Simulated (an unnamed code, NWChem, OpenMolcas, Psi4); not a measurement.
# GaSiH4F at 14 levels of theory: results, times and hardware

GaSiH4F (SMILES [F][GaH][SiH3]) has 7 atoms, and is taken here as neutral and with spin multiplicity 1. A run at the CCSD(T)/def2-SVP level (84 basis functions) took 16 s in the unnamed code, on 1 thread of an Arm Neoverse V1.

Neighbour distances: Ga–Si 2.41 Å, Ga–F 1.77 Å, Ga–H 1.56 Å, Si–H 1.49 Å. Single points, run with the unnamed code. Settings: def2-SVP (84 functions). Each one ran with 1 thread of an Arm Neoverse V1.

| Method | Energy (hartree) | Correlation energy (hartree) | HOMO–LUMO gap (eV) | Wall time | Notes |
| --- | --- | --- | --- | --- | --- |
| PBE | −2315.65603 | – | 4.15 | 6.0 s |  |
| revPBE | −2315.96758 | – | 4.21 | 6.0 s |  |
| r²SCAN | −2316.12609 | – | 4.66 | 12 s |  |
| HF | −2313.55993 | – | 11.64 | 2.1 s |  |
| B3LYP | −2316.27762 | – | 5.67 | 7.5 s |  |
| HSE06 | −2315.71764 | – | 5.36 | 8.1 s |  |
| PBE0 | −2315.72902 | – | 6.13 | 7.2 s |  |
| PBE-QIDH | −2315.25611 | – | – | 10 s | 15 frozen orbitals |
| MP2 | −2314.06238 | −0.50246 | – | 2.7 s | 15 frozen orbitals |
| RPA@PBE | −2314.31396 | −0.80538 | – | 9.9 s | 15 frozen orbitals |
| CCSD(T) | −2314.09814 | −0.53822 | – | 16 s | 15 frozen orbitals |

On like hardware and at like settings, PBE-QIDH took about 1.7 times as long as PBE, MP2 about 0.44 times and RPA@PBE about 1.6 times. A ratio under one can come from fewer iterations or a quieter host. No ratio to PBE is drawn for CCSD(T), since the runs differ in settings. MP2 gives 93 % of the correlation energy of CCSD(T).

The geometry is the same as above. Single points, computed with Psi4 1.11. Settings: def2-SVP (84 functions).

| Method | Energy (hartree) | Correlation energy (hartree) | HOMO–LUMO gap (eV) | Dipole (D) | Hardware | Notes |
| --- | --- | --- | --- | --- | --- | --- |
| PBE | −2315.65604 | – | 4.15 | 1.93 | 1 thread, Intel Xeon 6975P-C (Granite Rapids) | also forces |
| r²SCAN | −2316.12599 | – | 4.66 | 2.08 | 1 thread, Intel Xeon 6975P-C (Granite Rapids) |  |
| HF | −2313.55993 | – | 11.64 | 2.50 | 1 thread, Intel Xeon 6975P-C (Granite Rapids) | also forces |
| HSE06 | −2315.75076 | – | 5.34 | 2.16 | 1 thread, Intel Xeon 6975P-C (Granite Rapids) |  |
| B2PLYP | −2315.62635 | – | – | – | 1 thread, Intel Xeon Platinum 8488C (Sapphire Rapids) | 15 frozen orbitals; density fitting for correlation |
| MP2 | −2314.06238 | −0.50246 | – | – | 1 thread, Intel Xeon 6975P-C (Granite Rapids) | 15 frozen orbitals |
| MP3 | −2314.06593 | −0.50601 | – | – | 1 thread, Intel Xeon 6975P-C (Granite Rapids) | 15 frozen orbitals |
| CCSD | −2314.08536 | −0.52544 | – | – | 1 thread, Intel Xeon 6975P-C (Granite Rapids) | 15 frozen orbitals |

MP2 gives 96 % of the correlation energy of CCSD.

The geometry is the same as above. Single points, run with OpenMolcas 26.06. Settings: def2-SVP (84 functions). Each run used 1 thread of an AMD EPYC 9B45 (Zen 5).

| Method | Energy (hartree) | Correlation energy (hartree) | HOMO–LUMO gap (eV) | Dipole (D) | Notes |
| --- | --- | --- | --- | --- | --- |
| PBE | −2315.65603 | – | 4.15 | 1.93 | also forces |
| r²SCAN | −2316.12603 | – | 4.66 | 2.08 | also forces |
| HF | −2313.55993 | – | 11.64 | 2.50 | also forces |
| PBE0 | −2315.72902 | – | 6.13 | 2.16 | also forces |
| B2PLYP | −2315.62640 | – | – | – | 15 frozen orbitals |
| MP2 | −2314.06238 | −0.50246 | – | – | 15 frozen orbitals |
| CCSD(T) | −2314.09814 | −0.53822 | – | – | 15 frozen orbitals |

MP2 gives 93 % of the correlation energy of CCSD(T).

The geometry is the same as above. Single points, run with NWChem 7.3.0. Settings: def2-SVP (84 functions). Hardware for each run: 1 thread of an Intel Xeon Platinum 8259CL (Cascade Lake).

| Method | Energy (hartree) | Correlation energy (hartree) | HOMO–LUMO gap (eV) | Dipole (D) | Notes |
| --- | --- | --- | --- | --- | --- |
| PBE | −2315.65603 | – | 4.15 | 1.93 | also forces |
| HF | −2313.55993 | – | – | – | also forces |
| B3LYP | −2316.27762 | – | – | 2.14 | also forces |
| MP2 | −2314.06238 | −0.50246 | – | – | 15 frozen orbitals; also forces |
| CCSD(T) | −2314.09814 | −0.53822 | – | – | 15 frozen orbitals |

With matching settings and hardware, B3LYP took about as long as PBE. No ratio to PBE is drawn for MP2 or CCSD(T), since the runs differ in settings. MP2 gives 93 % of the correlation energy of CCSD(T).

The CCSD(T) (unnamed code) run was launched with `dft run run.yaml --threads 1 --pin off --max-ram 3480MiB --events-out events.jsonl --progress --plain --runs-dir runs`.

Times are wall-clock times, each measured once on a shared host, where other jobs can slow it. The times of the unnamed code are those of a development build of December 2026. Unless noted, its times include a search for a lower state from other starts. The results hold for the settings shown, and need not be converged.
